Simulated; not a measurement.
# The cost of calculations on BSiNH4S

BSiNH4S has 8 atoms, and is taken here as neutral and with spin multiplicity 1. A run at the CCSD(T)/def2-TZVPP level (202 basis functions) finished in 61 s, on 2 threads of an Arm Neoverse V1. Every run below took under five minutes.

Neighbour distances include: N–S 1.67 Å, B–S 1.98 Å, Si–N 1.78 Å, B–Si 2.06 Å. Single points, run with an electronic-structure code. Settings: def2-TZVPP (202 functions). Each one ran with 2 threads of an Arm Neoverse V1.

| Method | Energy (hartree) | Correlation energy (hartree) | HOMO–LUMO gap (eV) | Wall time | Notes |
| --- | --- | --- | --- | --- | --- |
| PBE-D4 | −769.26821 | – | – | 2.4 s |  |
| r²SCAN-D4 | −769.58067 | – | – | 5.5 s |  |
| B3LYP-D4 | −769.73970 | – | – | 3.2 s |  |
| PBE0-D4 | −769.33177 | – | 3.92 | 3.5 s |  |
| ωB97M-V | −769.60873 | – | – | 11 s |  |
| CCSD(T) | −768.58539 | −0.68189 | – | 61 s | 12 frozen orbitals |

With matching settings and hardware, r²SCAN-D4 took about 2.3 times as long as PBE-D4, ωB97M-V about 4.6 times and CCSD(T) about 25 times.

The CCSD(T) run was launched with `dft run in.yaml --threads 2 --pin off --events-out ev --progress --plain --max-ram 4352MiB`.

Times are wall-clock times, each measured once on a host shared with other jobs, which makes it rough. The program was a development build of December 2026, and later builds may differ in speed. Unless noted, its times include a search for a lower state from other starts. Results belong to these settings; their convergence is not shown here.
